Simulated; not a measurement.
# The cost of calculations on PtTlN

The system is a crystal of composition PtTlN. A run at the r²SCAN level (6 atoms, 8×8×4 k mesh) needed 43 s, on 1 thread of an Arm Neoverse V1. Every run below took under five minutes.

Cell: 6 atoms, space group P4/mmm, edges of 4.155, 4.155 and 7.721 Å, angles of 90°, 22.22 Å³ per atom. Single points with forces and stress, run with an electronic-structure code. Settings: an 8×8×4 k mesh; no spin polarisation. Each one ran with 1 thread of an Arm Neoverse V1.
- PBE (plane waves to 420 eV with PAW; also bands on a path, DOS, Bader charges, populations and fields on a grid): 1.9 min; no gap, pressure 0.0 GPa, largest force 0.000 eV/Å
- r²SCAN (plane waves to 500 eV with PAW): 43 s; no gap, pressure −2.6 GPa, largest force 0.954 eV/Å

No ratio is drawn from the two times, since the runs differ in settings.

The r²SCAN run was launched with `dft run input.yaml --threads 1 --pin off --max-ram 2560MiB --backend cpu --events-out ev --progress --plain --runs-dir out`.

Times are wall-clock times, each measured once on a shared host, where other jobs can slow it. The times of the program are those of a development build of December 2026. The results hold for the settings shown, and need not be converged.
